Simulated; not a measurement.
# Timings for C4H8B2Cl2: r²SCAN and PBE0

C4H8B2Cl2 (SMILES C=CB(C)CB(Cl)Cl) has 16 atoms, and is taken here as neutral and with spin multiplicity 3, which need not be its ground state. A run at the PBE0/def2-SVPD level (238 basis functions) needed 15 s, on 4 threads of an Arm Neoverse V1. Every run below took under a minute.

Neighbour distances: B–Cl 1.77 Å, C–C 1.35 Å, B–C 1.56 to 1.60 Å, C–H 1.10 to 1.12 Å. Single point, run with an electronic-structure code. Settings: def2-SVPD (238 functions); unrestricted. PBE0 took 15 s on 4 threads of an Arm Neoverse V1. Result: energy −1126.32186 hartree.

Another geometry was used too. Neighbour distances: B–Cl 1.72 to 1.73 Å, C–C 1.33 Å, B–C 1.55 to 1.60 Å, C–H 1.08 to 1.09 Å. Single point, run with an electronic-structure code. Settings: def2-SVP (160 functions); unrestricted; no search from other starts. r²SCAN-D4 took 5.1 s on 4 threads of an Arm Neoverse V1. Result: energy −1126.67579 hartree.

The PBE0/def2-SVPD run was launched with `dft run input.yaml --threads 4 --pin off --max-ram 7830MiB --events-out events.jsonl --progress --plain --runs-dir runs`.

Times are wall-clock times, each measured once on a host shared with other jobs, which makes it rough. The program was a development build of December 2026, and later builds may differ in speed. Unless noted, its times include a search for a lower state from other starts. Results belong to these settings; their convergence is not shown here.
